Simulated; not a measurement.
# Timings for C7H13ClO2: revPBE0 and B3LYP

C7H13ClO2 (SMILES CCCCOC(=O)CCCl) has 23 atoms, and is taken here as neutral and with spin multiplicity 3, which need not be its ground state. A run at the B3LYP-D4/def2-TZVP level (394 basis functions) needed 42 s, on 4 threads of an Intel Xeon.

Neighbour distances: C–Cl 1.80 Å, C–O 1.21 to 1.45 Å, C–C 1.51 to 1.53 Å, C–H 1.09 to 1.10 Å. Single point with forces, computed with an electronic-structure code. Settings: def2-TZVP (394 functions); unrestricted. B3LYP-D4 took 42 s on 4 threads of an Intel Xeon. Result: energy −885.27504 hartree, dipole 2.57 D.

Another geometry was used too. Neighbour distances: C–Cl 1.78 Å, C–O 1.20 to 1.44 Å, C–C 1.50 to 1.52 Å, C–H 1.09 to 1.10 Å. Single point with forces, computed with an electronic-structure code. Settings: def2-mTZVP (242 functions); unrestricted. revPBE0-D3(BJ)-ATM took 15 s on 4 threads of an AMD EPYC 7R13 (Zen 3). Result: energy −884.95894 hartree, dipole 2.63 D.

The B3LYP-D4/def2-TZVP run was launched with `dft run input.yaml --threads 4 --pin off --max-ram 11264MiB --backend cpu --events-out ev --progress --plain --runs-dir out`.

Each time is the wall time of a single run on a host shared with other jobs, which makes it rough. The times of the program are those of a development build of December 2026. Unless noted, its times include a search for a lower state from other starts. The results hold for the settings shown, and need not be converged.
